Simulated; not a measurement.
# C5H4ClFO2: results and run times by method

C5H4ClFO2 (SMILES FC=C1OC=C(CCl)O1) has 13 atoms, and is taken here as neutral and with spin multiplicity 1. A run at the r²SCAN-D4/def2-SVP level (150 basis functions) finished in 1.7 s, on 4 threads of an Arm Neoverse V2. Every run below took under ten seconds.

Neighbour distances include: C–Cl 1.80 Å, C–F 1.35 Å, C–O 1.37 to 1.38 Å, C–C 1.33 to 1.47 Å. Single points, run with an electronic-structure code. Hardware for each run: 4 threads of an Arm Neoverse V2.
- r²SCAN-D4 (def2-SVP, 150 functions; no search from other starts): 1.7 s; energy −902.61660 hartree
- HF (STO-3G, 53 functions): 0.18 s; energy −889.60048 hartree

No ratio is drawn from the two times, since the runs differ in settings.

The r²SCAN-D4/def2-SVP run was launched with `dft run input.yaml --threads 4 --pin off --max-ram 7830MiB --events-out events.jsonl --progress --plain --runs-dir runs`.

Times are wall-clock times, each measured once on a host shared with other jobs, which makes it rough. The times of the program are those of a development build of December 2026. Unless noted, its times include a search for a lower state from other starts. The results hold for the settings shown, and need not be converged.
